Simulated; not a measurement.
# C4H8GaN at 3 levels of theory: results, times and hardware

C4H8GaN has 14 atoms, and is taken here as neutral and with spin multiplicity 1. A run at the CCSD(T)/def2-SVP level (142 basis functions) finished in 17 s, on 2 threads of an Intel Xeon 6975P-C (Granite Rapids). Every run below took under a minute.

Neighbour distances include: Ga–N 1.85 Å, Ga–C 1.97 Å, C–N 1.20 Å, C–C 1.33 Å. Single points, computed with an electronic-structure code. Each one ran with 2 threads of an Intel Xeon 6975P-C (Granite Rapids).

| Method | Basis | Energy (hartree) | Correlation energy (hartree) | Wall time | Notes |
| --- | --- | --- | --- | --- | --- |
| MP2 | def2-TZVPP (315 functions) | −2134.98750 | −1.09210 | 7.8 s | 14 frozen orbitals |
| CCSD(T) | def2-SVP (142 functions) | −2134.40316 | −0.99458 | 17 s | 14 frozen orbitals |

No ratio is drawn from the two times, since the runs differ in settings.

Another geometry was used too. Neighbour distances include: Ga–N 1.83 Å, Ga–C 2.03 Å, C–N 1.21 Å, C–C 1.30 Å. Single point, run with an electronic-structure code. Settings: def2-SVP (142 functions); no search from other starts. r²SCAN-D4 took 1.6 s on 2 threads of an Intel Xeon 6975P-C (Granite Rapids). Result: energy −2136.28941 hartree, HOMO–LUMO gap 3.68 eV.

The CCSD(T)/def2-SVP run was launched with `dft run input.yaml --threads 2 --pin off --max-ram 5220MiB --events-out events.jsonl --progress --plain --runs-dir runs`.

Each time is the wall time of a single run on a host shared with other jobs, which makes it rough. The times of the program are those of a development build of December 2026. Unless noted, its times include a search for a lower state from other starts. Results belong to these settings; their convergence is not shown here.
